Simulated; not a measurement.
# How long does RPA@PBE take for Mn3O4?

Mn3O4 has 7 atoms, and is taken here as neutral and with spin multiplicity 2. A run at the RPA@PBE/def2-TZVP level (259 basis functions) needed 29 s, on 4 threads of an Arm Neoverse V1, building on an earlier run. Every run below took under five minutes.

Neighbour distances: Mn–Mn 2.72 to 2.80 Å, Mn–O 1.73 to 2.13 Å, O–O 1.48 Å. Single points, computed with an electronic-structure code. Settings: def2-TZVP (259 functions); unrestricted; no search from other starts; started from an earlier run. Each run used 4 threads of an Arm Neoverse V1.

| Method | Energy (hartree) | Correlation energy (hartree) | Dipole (D) | Wall time | Notes |
| --- | --- | --- | --- | --- | --- |
| PBE-D4 | −3753.15300 | – | 1.05 | 29 s | also forces |
| r²SCAN-D4 | −3753.93548 | – | – | 75 s |  |
| B3LYP-D4 | −3754.18110 | – | – | 1.9 min |  |
| CAM-B3LYP-D4 | −3754.17948 | – | – | 48 s |  |
| PBE0-D4 | −3753.12588 | – | – | 2.2 min |  |
| MP2 | −3751.09938 | −2.12461 | – | 71 s | 19 frozen orbitals |
| RPA@PBE | −3751.99893 | −3.51430 | – | 29 s | 19 frozen orbitals |

No ratio to PBE-D4 is drawn for the higher levels, since the runs differ in settings. ⟨S²⟩ of the unrestricted determinant reaches 7.52, against 0.75 for a pure spin state.

The RPA@PBE run was launched with `dft run in.yaml --threads 4 --pin off --events-out ev --progress --plain --max-ram 4787MiB`.

Times are wall-clock times, each measured once on a host shared with other jobs, which makes it rough. The times of the program are those of a development build of December 2026. The results hold for the settings shown, and need not be converged.
